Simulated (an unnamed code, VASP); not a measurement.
InAlF4 at 2 levels of theory: results, times and hardware

The system is a crystal of composition InAlF4. A run at the r²SCAN level (6 atoms, 5×5×3 k mesh) needed 1.9 min in VASP, with 1 MPI rank on an AMD EPYC 7R13 (Zen 3).

Starting cell: 6 atoms, space group P4/mmm, edges of 3.849, 3.849 and 5.556 Å, angles of 90°, 13.72 Å³ per atom. Relaxation of cell and atoms, run with the unnamed code. Settings: plane waves to 420 eV with PAW; a 3×3×2 k mesh; no spin polarisation; PBE. Result: relaxed volume 12.65 Å³/atom, gap 2.90 eV.

Another cell: 6 atoms, space group P4/mmm, edges of 3.561, 3.561 and 6.283 Å, angles of 90°, 13.28 Å³ per atom. Single point with forces and stress, computed with VASP 6.6.1. Settings: plane waves to 660 eV with PAW (Al, F, In_d); a 5×5×3 k mesh; no spin polarisation. r²SCAN took 1.9 min with 1 MPI rank on an AMD EPYC 7R13 (Zen 3). Result: gap 3.63 eV, pressure 3.5 GPa, largest force 0.190 eV/Å.

The time of r²SCAN includes a first step with PBE, which took 27 s. A busy host probably lengthened the run of r²SCAN.

Each step of the r²SCAN run was launched with:
    mpirun -np 1 vasp_std > vasp.out

Times are wall-clock times, each measured once on a host shared with other jobs, which makes it rough. The unnamed code was a development build of December 2026. Gaps are read on the k mesh, which can miss the band edges. Results belong to these settings; their convergence is not shown here.
